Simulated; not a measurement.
# How long does CCSD(T) take for InH3S2?

InH3S2 has 6 atoms, and is taken here as neutral and with spin multiplicity 1. A run at the CCSD(T)/def2-TZVPP level (176 basis functions) finished in 41 s, on 2 threads of an AMD EPYC 7B13 (Zen 3).

Neighbour distances: In–S 2.92 Å, S–S 2.08 Å, In–H 1.89 Å, S–H 1.34 to 1.35 Å. Single points, computed with an electronic-structure code. Settings: def2-TZVPP (176 functions); core potential. Hardware for each run: 2 threads of an AMD EPYC 7B13 (Zen 3).

| Method | Energy (hartree) | Correlation energy (hartree) | HOMO–LUMO gap (eV) | Wall time | Notes |
| --- | --- | --- | --- | --- | --- |
| PBE-D4 | −988.00285 | – | – | 1.7 s |  |
| r²SCAN-D4 | −988.34985 | – | – | 3.5 s |  |
| B3LYP-D4 | −988.45528 | – | – | 2.3 s |  |
| PBE0-D4 | −988.05994 | – | 4.10 | 2.6 s |  |
| ωB97M-V | −988.22730 | – | – | 7.5 s |  |
| CCSD(T) | −986.73284 | −0.70935 | – | 41 s | 14 frozen orbitals |

With matching settings and hardware, r²SCAN-D4 took about 2.1 times as long as PBE-D4, ωB97M-V about 4.5 times and CCSD(T) about 24 times.

The CCSD(T) run was launched with `dft run in.yaml --threads 2 --pin off --events-out ev --progress --plain --max-ram 4352MiB`.

Times are wall-clock times, each measured once on a host shared with other jobs, which makes it rough. The program was a development build of December 2026, and later builds may differ in speed. Unless noted, its times include a search for a lower state from other starts. Results belong to these settings; their convergence is not shown here.
